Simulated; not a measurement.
# What HF and r²SCAN cost for C3H4BLi

C3H4BLi has 9 atoms, and is taken here as neutral and with spin multiplicity 1. A run at the r²SCAN-D4/def2-SVP level (85 basis functions) took 4.8 s, on 2 threads of an AMD EPYC (Zen 3). Every run below took under ten seconds.

Neighbour distances include: C–C 1.21 to 1.41 Å, B–C 1.48 Å, Li–C 2.10 to 2.20 Å, Li–B 2.20 Å. Single points, run with an electronic-structure code. Each one ran with 2 threads of an AMD EPYC (Zen 3).

| Method | Basis | Energy (hartree) | Wall time | Notes |
| --- | --- | --- | --- | --- |
| r²SCAN-D4 | def2-SVP (85 functions) | −148.82506 | 4.8 s | no search from other starts |
| HF | STO-3G (29 functions) | −146.14125 | 0.76 s |  |

No cost ratio is given, since the runs differ in settings.

The r²SCAN-D4/def2-SVP run was launched with `dft run input.yaml --threads 2 --pin off --max-ram 4350MiB --events-out events.jsonl --progress --plain --runs-dir runs`.

Times are wall-clock times, each measured once on a host shared with other jobs, which makes it rough. The times of the program are those of a development build of December 2026. Unless noted, its times include a search for a lower state from other starts. Results belong to these settings; their convergence is not shown here.
